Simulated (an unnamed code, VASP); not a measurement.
# RbTaS3 at 2 levels of theory: results, times and hardware

The system is a crystal of composition RbTaS3. A run at the r²SCAN level (5 atoms, 6×6×6 k mesh) needed 67 s in the unnamed code, on 1 thread of an Arm Neoverse V1, building on an earlier run.

Starting cell: 5 atoms, space group Pm-3m, edges of 4.980 Å, angles of 90°, 24.70 Å³ per atom. Relaxation of cell and atoms, run with VASP 6.6.1. Settings: plane waves to 600 eV with PAW (Rb_sv, S, Ta_pv); a 4×4×4 k mesh; no spin polarisation; LDA. Result: relaxed volume 21.87 Å³/atom, no gap.

Another cell: 5 atoms, space group Pm-3m, edges of 4.650 Å, angles of 90°, 20.11 Å³ per atom. Single point with forces, stress, bands on a path, DOS, Bader charges, populations and fields on a grid, run with the unnamed code. Settings: plane waves to 500 eV with PAW; a 6×6×6 k mesh; no spin polarisation; started from an earlier run. r²SCAN took 67 s on 1 thread of an Arm Neoverse V1. Result: no gap, pressure 15.9 GPa.

The r²SCAN run was launched with `dft run input.yaml --threads 1 --pin off --max-ram 2560MiB --backend cpu --events-out ev --progress --plain --runs-dir out`.

Each time is the wall time of a single run on a host shared with other jobs, which makes it rough. The times of the unnamed code are those of a development build of December 2026. The results hold for the settings shown, and need not be converged.
